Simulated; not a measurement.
# The cost of calculations on GeSiHOCl

GeSiHOCl has 5 atoms, and is taken here as neutral and with spin multiplicity 1. A run at the CCSD(T)/def2-TZVP level (159 basis functions) finished in 44 s, on 2 threads of an Intel Xeon Platinum 8259CL (Cascade Lake). Every run below took under a minute.

Neighbour distances include: Ge–Cl 2.72 Å, Ge–O 1.92 Å, Si–Cl 2.30 Å, Si–O 1.62 Å. Single points, computed with an electronic-structure code. Each one ran with 2 threads of an Intel Xeon Platinum 8259CL (Cascade Lake).
- PBE0 (def2-TZVPD, 192 functions; also forces): 11 s; energy −2902.02836 hartree, HOMO–LUMO gap 4.61 eV, dipole 0.69 D
- CCSD(T) (def2-TZVP, 159 functions; 20 frozen orbitals): 44 s; energy −2900.17483 hartree, correlation energy −0.80868 hartree

No ratio is drawn from the two times, since the runs differ in settings.

The CCSD(T)/def2-TZVP run was launched with `dft run input.yaml --threads 2 --pin off --max-ram 4350MiB --events-out events.jsonl --progress --plain --runs-dir runs`.

Each time is the wall time of a single run on a shared host, where other jobs can slow it. The times of the program are those of a development build of December 2026. Unless noted, its times include a search for a lower state from other starts. The results hold for the settings shown, and need not be converged.
